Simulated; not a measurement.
# How long does CCSD(T) take for C3H11GeN?

C3H11GeN has 16 atoms, and is taken here as neutral and with spin multiplicity 1. A run at the CCSD(T)/def2-SVP level (143 basis functions) took 31 s, on 4 threads of an Arm Neoverse V1, building on an earlier run.

Neighbour distances include: Ge–N 1.84 Å, Ge–C 1.96 Å, C–N 1.44 Å, Ge–H 1.54 Å. Single points, run with an electronic-structure code. Settings: no search from other starts; started from an earlier run. Each one ran with 4 threads of an Arm Neoverse V1.

| Method | Basis | Energy (hartree) | Correlation energy (hartree) | HOMO–LUMO gap (eV) | Dipole (D) | Wall time | Notes |
| --- | --- | --- | --- | --- | --- | --- | --- |
| PBE-D4 | def2-TZVP (238 functions) | −2252.19992 | – | 4.71 | 0.78 | 3.1 s | also forces |
| r²SCAN-D4 | def2-TZVP (238 functions) | −2252.63518 | – | 5.43 | – | 5.5 s |  |
| HF | def2-TZVP (238 functions) | −2249.87984 | – | 12.60 | – | 2.4 s |  |
| HSE06-D4 | def2-TZVP (238 functions) | −2252.27261 | – | 6.03 | – | 4.2 s |  |
| PBE0-D4 | def2-TZVP (238 functions) | −2252.28376 | – | 6.80 | – | 4.4 s |  |
| r²SCAN0-D4 | def2-TZVP (238 functions) | −2252.60172 | – | 7.30 | – | 6.5 s |  |
| MP2 | def2-TZVP (238 functions) | −2250.86208 | −0.98222 | – | – | 3.8 s | 13 frozen orbitals |
| CCSD(T) | def2-SVP (143 functions) | −2250.35596 | −0.92997 | – | – | 31 s | 13 frozen orbitals |

No ratio to PBE-D4/def2-TZVP is drawn for the higher levels, since the runs differ in settings.

The CCSD(T)/def2-SVP run was launched with `dft run in.yaml --threads 4 --pin off --events-out ev --progress --plain --max-ram 4787MiB`.

Times are wall-clock times, each measured once on a host shared with other jobs, which makes it rough. The program was a development build of December 2026, and later builds may differ in speed. The results hold for the settings shown, and need not be converged.
